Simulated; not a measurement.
# Timings for LaSi11N15: PBE and r²SCANh

The system is a supercell of composition LaSi11N15. A run at the r²SCANh level (27 atoms, 1×1×1 shifted k mesh) took 17 s, on 8 threads of an Arm Neoverse V1.

Cell: 27 atoms, edges of 7.663, 7.663 and 5.852 Å, angles of 90°, 90° and 120°, 11.02 Å³ per atom. Single points with forces, run with an electronic-structure code. Settings: a 1×1×1 shifted k mesh; no spin polarisation. Each one ran with 8 threads of an Arm Neoverse V1.

| Method | Basis | Gap (eV) | Largest force (eV/Å) | Wall time |
| --- | --- | --- | --- | --- |
| PBE | PAW (an earlier set), 420 eV | 2.04 | 17.772 | 1.6 s |
| r²SCANh | PAW (an earlier set), 500 eV | 2.94 | 18.078 | 17 s |

No ratio is drawn from the two times, since the runs differ in settings. At one k point in this cell, the results of r²SCANh may be off. The forces show that the atoms are well away from equilibrium.

The r²SCANh run was launched with `dft run input.yaml --threads 8 --pin off --max-ram 18841MiB --backend cpu --events-out ev --progress --plain --runs-dir out`.

Each time is the wall time of a single run on a host shared with other jobs, which makes it rough. The times of the program are those of a development build of December 2026. Gaps lie between the cell's highest filled and lowest empty level on the k mesh. The 1×1×1 mesh is coarse, and a denser one would cost more. The results hold for the settings shown, and need not be converged.
